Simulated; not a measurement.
ScRh2Al at 2 levels of theory: results, times and hardware

The system is a crystal of composition ScRh2Al. A relaxation of cell and atoms at the r²SCAN level (4 atoms, 14×14×14 k mesh) needed 74 s, on 1 thread of an Arm Neoverse V2.

Starting cell: 4 atoms, space group Fm-3m, edges of 4.378 Å, angles of 60°, 14.83 Å³ per atom. Relaxations of cell and atoms, run with an electronic-structure code. Settings: a 14×14×14 k mesh; no spin polarisation. Each run used 1 thread of an Arm Neoverse V2.

Method  Basis        Relaxed volume (Å³/atom)  Gap (eV)  Wall time
PBE     PAW, 420 eV  15.09                     none      30 s
r²SCAN  PAW, 500 eV  14.78                     none      74 s

No cost ratio is given, since the runs differ in settings.

The r²SCAN run was launched with:
    dft run input.yaml --threads 1 --pin off --max-ram 2560MiB --backend cpu --events-out ev --progress --plain --runs-dir out

Each time is the wall time of a single run on a host shared with other jobs, which makes it rough. The times of the program are those of a development build of December 2026. The results hold for the settings shown, and need not be converged.
